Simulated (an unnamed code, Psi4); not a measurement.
# The cost of calculations on B2H4Cl

B2H4Cl (SMILES B[BH2-]Cl) has 7 atoms, and is taken here with a charge of −1 and with spin multiplicity 1. A run at the MP2/cc-pVDZ level (66 basis functions) took 9.0 s in Psi4, on 1 thread of an Intel Xeon Platinum 8259CL (Cascade Lake).

Neighbour distances: B–Cl 1.94 Å, B–B 1.67 Å, B–H 1.19 to 1.21 Å. Single points, run with Psi4 1.11.

| Method | Basis | Energy (hartree) | Correlation energy (hartree) | HOMO–LUMO gap (eV) | Wall time | Hardware | Notes |
| --- | --- | --- | --- | --- | --- | --- | --- |
| SVWN5 | def2-SVP (66 functions) | −510.04660 | – | 2.64 | 5.1 s | 1 thread, Intel Xeon Platinum 8581C (Emerald Rapids) |  |
| HF | 3-21G (39 functions) | −508.72287 | – | 12.12 | 1.9 s | 1 thread, Intel Xeon Platinum 8488C (Sapphire Rapids) |  |
| B3LYP | 6-31G* (57 functions) | −512.34755 | – | 5.03 | 11 s | 1 thread, Intel Xeon Platinum 8488C (Sapphire Rapids) | Cartesian functions; also forces |
| HSE06 | def2-SVPD (99 functions) | −511.96700 | – | 4.42 | 46 s | 1 thread, Intel Xeon Platinum 8488C (Sapphire Rapids) | also forces |
| TPSSh | def2-SVPD (99 functions) | −512.21102 | – | 4.20 | 43 s | 1 thread, Intel Xeon Platinum 8488C (Sapphire Rapids) | also forces |
| MP2 | cc-pVDZ (66 functions) | −511.54680 | −0.33030 | – | 9.0 s | 1 thread, Intel Xeon Platinum 8259CL (Cascade Lake) | 7 frozen orbitals |

No ratio to SVWN5/def2-SVP is drawn for the higher levels, since the runs differ in hardware and settings. The highest filled level lies above zero in at least one run, where the extra charge is then held only by the finite basis.

The geometry is the same as above. Single points with forces, computed with the unnamed code. Each one ran with 1 thread of an Arm Neoverse V2.

| Method | Basis | Energy (hartree) | Correlation energy (hartree) | HOMO–LUMO gap (eV) | Notes |
| --- | --- | --- | --- | --- | --- |
| SVWN5 | def2-SVP (66 functions) | −510.04660 | – | 2.64 |  |
| HF | def2-SVP (66 functions) | −511.02265 | – | 11.71 |  |
| PBE0 | def2-SVP (66 functions) | −511.92068 | – | 5.06 |  |
| MP2 | cc-pVDZ (66 functions) | −511.54680 | −0.33030 | – | 7 frozen orbitals |

The highest filled level lies above zero in at least one run, where the extra charge is then held only by the finite basis.

The MP2/cc-pVDZ (Psi4) run was launched with `python run_ase.py`.

Times are wall-clock times, each measured once on a host shared with other jobs, which makes it rough. The results hold for the settings shown, and need not be converged.
